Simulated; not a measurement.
# C2H2Br2 at 2 levels of theory: results, times and hardware

C2H2Br2 (SMILES BrC=CBr) has 6 atoms, and is taken here as neutral and with spin multiplicity 3, which need not be its ground state. A run at the B2PLYP/STO-3G level (48 basis functions) finished in 8.0 s, on 2 threads of an AMD EPYC 7R13 (Zen 3).

Neighbour distances: C–Br 1.86 Å, C–C 1.32 Å, C–H 1.08 Å. Single points, run with an electronic-structure code. Settings: unrestricted. Each one ran with 2 threads of an AMD EPYC 7R13 (Zen 3).

| Method | Basis | Energy (hartree) | Wall time | Notes |
| --- | --- | --- | --- | --- |
| CAM-B3LYP | 6-31G (76 functions) | −5224.97947 | 3.7 s |  |
| B2PLYP | STO-3G (48 functions) | −5167.49828 | 8.0 s | 20 frozen orbitals; also forces |

No ratio is drawn from the two times, since the runs differ in settings.

The B2PLYP/STO-3G run was launched with `dft run in.yaml --threads 2 --pin off --events-out ev --progress --plain --max-ram 22528MiB --backend cpu`.

Times are wall-clock times, each measured once on a host shared with other jobs, which makes it rough. The program was a development build of December 2026, and later builds may differ in speed. Unless noted, its times include a search for a lower state from other starts. Results belong to these settings; their convergence is not shown here.
